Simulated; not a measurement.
# CsBr2: results and run times by method

CsBr2 has 3 atoms, and is taken here with a charge of −1 and with spin multiplicity 3, which need not be its ground state. A run at the RPA@PBE/def2-TZVPD level (146 basis functions) finished in 4.8 s, on 4 threads of an Arm Neoverse V1, building on an earlier run. Every run below took under a minute.

Neighbour distances: Cs–Br 3.29 Å. Single points, run with an electronic-structure code. Settings: def2-TZVPD (146 functions); unrestricted; no search from other starts; core potential; started from an earlier run. Hardware for each run: 4 threads of an Arm Neoverse V1.

| Method | Energy (hartree) | Correlation energy (hartree) | Wall time | Notes |
| --- | --- | --- | --- | --- |
| PBE-D4 | −5167.79114 | – | 5.5 s |  |
| r²SCAN-D4 | −5168.53214 | – | 20 s |  |
| HF | −5164.76309 | – | 4.8 s |  |
| HSE06-D4 | −5167.95851 | – | 5.5 s |  |
| PBE0-D4 | −5167.94860 | – | 7.0 s |  |
| r²SCAN0-D4 | −5168.50197 | – | 13 s |  |
| B2PLYP | −5167.69138 | – | 10 s | 18 frozen orbitals |
| MP2 | −5165.40773 | −0.64464 | 5.5 s | 18 frozen orbitals |
| RPA@PBE | −5165.74680 | −1.04389 | 4.8 s | 18 frozen orbitals |

No ratio to PBE-D4 is drawn for the higher levels, because of a start from an earlier run. The highest filled level lies above zero in at least one run, where the extra charge is then held only by the finite basis.

The RPA@PBE run was launched with `dft run in.yaml --threads 4 --pin off --events-out ev --progress --plain --max-ram 3916MiB`.

Times are wall-clock times, each measured once on a shared host, where other jobs can slow it. The program was a development build of December 2026, and later builds may differ in speed. Results belong to these settings; their convergence is not shown here.
